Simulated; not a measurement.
# What PBEsol and HSE06 cost for MnB31P32

The system is a supercell of composition MnB31P32 with a charge of +1 per cell. A run at the HSE06 level (64 atoms, 1×1×1 shifted k mesh) took 7.1 min, on 7 threads of an Arm Neoverse V2. Every run below took under ten minutes.

Starting cell: 64 atoms, edges of 9.040 Å, angles of 90°, 11.54 Å³ per atom. Relaxation of the atoms, computed with an electronic-structure code. Further output: populations. Settings: plane waves to 420 eV with PAW; a 1×1×1 shifted k mesh; spin-polarised; symmetry off. PBEsol took 72 s on 7 threads of an Arm Neoverse V2. Result: gap 0.10 eV, net moment 1.00 μB.

Cell: 64 atoms, edges of 9.040 Å, angles of 90°, 11.54 Å³ per atom. Its atoms' positions may differ from those above. Single point with forces, populations and analysis of states, computed with an electronic-structure code. Settings: plane waves to 420 eV with PAW; a 1×1×1 shifted k mesh; spin-polarised; symmetry off. HSE06 took 7.1 min on 7 threads of an Arm Neoverse V2. Result: largest force 0.497 eV/Å.

At one k point in this cell, the results of HSE06 may be off.

The HSE06 run was launched with `dft run in.yaml --threads 7 --pin off --max-ram 13300MiB --runs-dir r --events-out ev --progress --plain`.

Each time is the wall time of a single run on a host shared with other jobs, which makes it rough. The times of the program are those of a development build of December 2026. With spin, its times can include a search for a lower state. Gaps lie between the cell's highest filled and lowest empty level on the k mesh. Results belong to these settings; their convergence is not shown here.
